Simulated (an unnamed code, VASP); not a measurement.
VAgO3 at 2 levels of theory: results, times and hardware

The system is a crystal of composition VAgO3. A relaxation of cell and atoms at the r²SCAN+rVV10 level (10 atoms, 6×6×6 k mesh) needed 74 s in the unnamed code, on 4 threads of an Arm Neoverse V2.

Starting cell: 10 atoms, space group R-3, edges of 6.082 Å, angles of 48.6°, 11.60 Å³ per atom. Relaxation of cell and atoms, run with the unnamed code. Settings: plane waves to 500 eV with PAW; a 6×6×6 k mesh; no spin polarisation. r²SCAN+rVV10 took 74 s on 4 threads of an Arm Neoverse V2. Result: relaxed volume 11.70 Å³/atom, gap 1.63 eV.

The cell is the same as at the start above. Single point with forces and stress, run with VASP 6.6.1. Settings: plane waves to 600 eV with PAW (Ag, O, V_sv); a 6×6×6 k mesh; no spin polarisation; PBEsol with 1 MPI rank on an AMD EPYC (Zen 5). Result: gap 1.34 eV, pressure 0.3 GPa, largest force 0.128 eV/Å.

The r²SCAN+rVV10 run was launched with:
    dft run input.yaml --threads 4 --pin off --max-ram 4608MiB --backend cpu --events-out ev --progress --plain --runs-dir out

Times are wall-clock times, each measured once on a host shared with other jobs, which makes it rough. The unnamed code was a development build of December 2026, and later builds may differ in speed. Gaps are read on the k mesh, which can miss the band edges. The results hold for the settings shown, and need not be converged.
